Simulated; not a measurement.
# The cost of calculations on C5H10CuN4

C5H10CuN4 has 20 atoms, and is taken here with a charge of +1 and with spin multiplicity 1. A run at the PBE0-D4/def2-TZVP level (384 basis functions) took 4.9 s, on one NVIDIA H100 GPU and 2 threads of an AMD EPYC 7R13 (Zen 3).

Neighbour distances include: Cu–N 2.12 to 2.13 Å, Cu–C 1.94 Å, C–N 1.18 to 1.47 Å, C–C 1.53 Å. Single points, computed with an electronic-structure code. Settings: def2-TZVP (384 functions); no search from other starts. Hardware for each run: one NVIDIA H100 GPU and 2 threads of an AMD EPYC 7R13 (Zen 3).
- PBE-D4 (started from an earlier run): 4.4 s; energy −2055.21172 hartree, HOMO–LUMO gap 1.52 eV
- BHLYP-D4 (started from an earlier run): 7.0 s; energy −2055.58504 hartree, HOMO–LUMO gap 5.14 eV
- PBE0-D4: 4.9 s; energy −2055.18990 hartree, HOMO–LUMO gap 3.29 eV

No ratio to PBE-D4 is drawn for BHLYP-D4 or PBE0-D4, because of different settings or a start from an earlier run.

The PBE0-D4 run was launched with `dft run in.yaml --threads 2 --pin off --events-out ev --progress --plain --max-ram 32768MiB --backend cuda --devices 0, --max-vram 18GiB`.

Times are wall-clock times, each measured once on a host shared with other jobs, which makes it rough. Other jobs may have used the GPU too. The program was a development build of December 2026, and later builds may differ in speed. Results belong to these settings; their convergence is not shown here.
